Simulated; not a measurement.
What PBE0 and MP2 cost for CHClFSi2

CHClFSi2 has 6 atoms, and is taken here as neutral and with spin multiplicity 2. A run at the MP2/def2-TZVPP level (202 basis functions) took 19 s, on 2 threads of an Arm Neoverse V2. Every run below took under a minute.

Neighbour distances: Si–Cl 2.20 to 2.58 Å, Si–F 1.63 Å, Si–C 1.76 to 1.80 Å, C–H 1.10 Å. Single points, run with an electronic-structure code. Settings: unrestricted. Each run used 2 threads of an Arm Neoverse V2.

Method   Basis                       Energy (hartree)  Correlation energy (hartree)  Dipole (D)  Wall time  Notes
PBE0     def2-TZVPD (218 functions)  −1177.30961       –                             1.70        16 s       also forces
MP2      def2-TZVPP (202 functions)  −1176.15167       −0.78858                      –           19 s       17 frozen orbitals
CCSD(T)  def2-SVP (87 functions)     −1175.47859       −0.65682                      –           14 s       17 frozen orbitals

No ratio to PBE0/def2-TZVPD is drawn for MP2/def2-TZVPP or CCSD(T)/def2-SVP, since the runs differ in settings.

The MP2/def2-TZVPP run was launched with:
    dft run input.yaml --threads 2 --pin off --max-ram 4350MiB --events-out events.jsonl --progress --plain --runs-dir runs

Times are wall-clock times, each measured once on a host shared with other jobs, which makes it rough. The program was a development build of December 2026, and later builds may differ in speed. Unless noted, its times include a search for a lower state from other starts. Results belong to these settings; their convergence is not shown here.
